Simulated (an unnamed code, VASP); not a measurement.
# How long does HSE06 take for NaIn?

The system is a crystal of composition NaIn. A run at the HSE06 level (4 atoms, 3×3×3 k mesh) finished in 11 min in VASP, with 1 MPI rank on an Intel Xeon Platinum 8375C (Ice Lake).

Cell: 4 atoms, space group Fd-3m, edges of 5.280 Å, angles of 60°, 26.02 Å³ per atom. Single points with forces, stress, bands on a path, DOS, Bader charges, populations and fields on a grid, run with the unnamed code. Settings: a 10×10×10 k mesh; no spin polarisation. Hardware for each run: 1 thread of an Intel Xeon Platinum 8488C (Sapphire Rapids).

| Method | Basis | Gap (eV) | Pressure (GPa) |
| --- | --- | --- | --- |
| PBE | PAW, 420 eV | none | 0.0 |
| PBEsol | PAW, 420 eV | none | −1.4 |
| r²SCAN | PAW, 500 eV | none | −1.4 |

No ratio to PBE is drawn for r²SCAN, since the runs differ in settings.

Another cell: 4 atoms, space group Fd-3m, edges of 5.259 Å, angles of 60°, 25.71 Å³ per atom. Single point with fields on a grid, run with VASP 6.6.1. Settings: plane waves to 400 eV with PAW (In_d, Na_pv); a 3×3×3 k mesh; no spin polarisation. HSE06 took 11 min with 1 MPI rank on an Intel Xeon Platinum 8375C (Ice Lake). Result: no gap, pressure −0.5 GPa.

The time of HSE06 includes a first step with PBE, which took 8.1 s.

Starting cell: 4 atoms, space group Fd-3m, edges of 5.159 Å, angles of 60°, 24.27 Å³ per atom. Relaxation of cell and atoms, run with the unnamed code. Further output: DOS, Bader charges, populations and fields on a grid. Settings: plane waves to 500 eV with fully relativistic PAW; a 7×7×7 k mesh; noncollinear spin; started from an earlier run; r²SCAN+SOC. Result: relaxed volume 24.66 Å³/atom, no gap.

Each step of the HSE06 run was launched with `mpirun -np 1 vasp_std > vasp.out`.

Times are wall-clock times, each measured once on a host shared with other jobs, which makes it rough. The 3×3×3 mesh is coarse, and a denser one would cost more. Results belong to these settings; their convergence is not shown here.
